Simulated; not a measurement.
# Timings for CH4B2O3: PBE, CCSD(T) and more

CH4B2O3 (SMILES O=BO.[BH3-]C#[O+]) has 10 atoms, and is taken here as neutral and with spin multiplicity 1. A run at the CCSD(T)/6-31G* level (98 basis functions) finished in 23 s, on 1 thread of an Intel Xeon at 2.5 GHz (Skylake/Cascade Lake). Every run below took under a minute.

Neighbour distances include: C–O 1.15 Å, B–O 1.20 to 1.30 Å, B–C 1.46 Å, O–H 0.96 Å. No bond of normal length joins CH3BO and BHO2, which come within 2.34 Å. Single points, run with an electronic-structure code. Settings: 6-31G* (98 functions). Each run used 1 thread of an Intel Xeon at 2.5 GHz (Skylake/Cascade Lake).

| Method | Energy (hartree) | Correlation energy (hartree) | Wall time | Notes |
| --- | --- | --- | --- | --- |
| PBE-D3(BJ)-ATM | −315.57477 | – | 3.0 s |  |
| SVWN5 | −313.40093 | – | 1.9 s |  |
| B97M-V | −315.89283 | – | 14 s |  |
| HF | −314.20768 | – | 1.8 s |  |
| B3LYP | −315.94646 | – | 4.8 s |  |
| LC-ωPBE | −315.71831 | – | 5.1 s |  |
| ωB97M-V | −315.82883 | – | 13 s |  |
| B2PLYP | −315.63831 | – | 7.2 s | 6 frozen orbitals |
| MP2 | −315.02816 | −0.82048 | 3.0 s | 6 frozen orbitals |
| RPA@PBE | −315.40423 | −1.25906 | 8.7 s | 6 frozen orbitals |
| CCSD(T) | −315.08107 | −0.87338 | 23 s | 6 frozen orbitals |

With matching settings and hardware, ωB97M-V took about 4.2 times as long as PBE-D3(BJ)-ATM, B2PLYP about 2.4 times and MP2 about as long. No ratio to PBE-D3(BJ)-ATM is drawn for B97M-V, RPA@PBE or CCSD(T), since the runs differ in settings. MP2 gives 94 % of the correlation energy of CCSD(T).

The CCSD(T) run was launched with `dft run molecule.yaml --threads 1 --pin off --max-ram 2610MiB --events-out events.jsonl --progress --plain --runs-dir runs`.

Times are wall-clock times, each measured once on a shared host, where other jobs can slow it. The program was a development build of December 2026, and later builds may differ in speed. Unless noted, its times include a search for a lower state from other starts. Results belong to these settings; their convergence is not shown here.
